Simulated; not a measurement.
# What PBE and PBE0 cost for Mg7O8

Mg7O8 has 15 atoms, and is taken here with a charge of −1 and with spin multiplicity 2. A run at the PBE0-D4/def2-SVP level (238 basis functions) needed 42 s, on 4 threads of an Arm Neoverse V1. Every run below took under five minutes.

Neighbour distances: Mg–Mg 2.74 to 3.26 Å, Mg–O 1.82 to 2.10 Å, O–O 1.57 Å. Single points, computed with an electronic-structure code. Settings: def2-SVP (238 functions); unrestricted; no search from other starts. Each run used 4 threads of an Arm Neoverse V1.

| Method | Energy (hartree) | Wall time | Notes |
| --- | --- | --- | --- |
| PBE-D4 | −2000.56644 | 14 s | started from an earlier run |
| B97M-V | −2001.49133 | 67 s | started from an earlier run |
| PBE0-D4 | −2000.63386 | 42 s |  |

No ratio to PBE-D4 is drawn for B97M-V or PBE0-D4, because of different settings or a start from an earlier run.

The PBE0-D4 run was launched with `dft run in.yaml --threads 4 --pin off --events-out ev --progress --plain --max-ram 6963MiB`.

Times are wall-clock times, each measured once on a host shared with other jobs, which makes it rough. The times of the program are those of a development build of December 2026. Results belong to these settings; their convergence is not shown here.
